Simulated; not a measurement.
# How long does r²SCAN take for GeSiHOF?

GeSiHOF (SMILES O=[Si]=[GeH][F]) has 5 atoms, and is taken here as neutral and with spin multiplicity 1. A run at the r²SCAN-D4/def2-SVP level (83 basis functions) finished in 1.4 s, on 1 thread of an Intel Xeon Platinum 8488C (Sapphire Rapids).

Neighbour distances: Ge–Si 2.61 Å, Ge–F 1.84 Å, Si–O 1.50 Å, Ge–H 1.74 Å. Single points, run with an electronic-structure code. Each run used 1 thread of an Intel Xeon Platinum 8488C (Sapphire Rapids).

| Method | Basis | Energy (hartree) | Wall time | Notes |
| --- | --- | --- | --- | --- |
| r²SCAN-D4 | def2-SVP (83 functions) | −2541.55896 | 1.4 s | no search from other starts |
| HF | STO-3G (38 functions) | −2509.69679 | 0.24 s |  |

No cost ratio is given, since the runs differ in settings.

The r²SCAN-D4/def2-SVP run was launched with `dft run input.yaml --threads 1 --pin off --max-ram 2610MiB --events-out events.jsonl --progress --plain --runs-dir runs`.

Times are wall-clock times, each measured once on a host shared with other jobs, which makes it rough. The program was a development build of December 2026, and later builds may differ in speed. Unless noted, its times include a search for a lower state from other starts. Results belong to these settings; their convergence is not shown here.
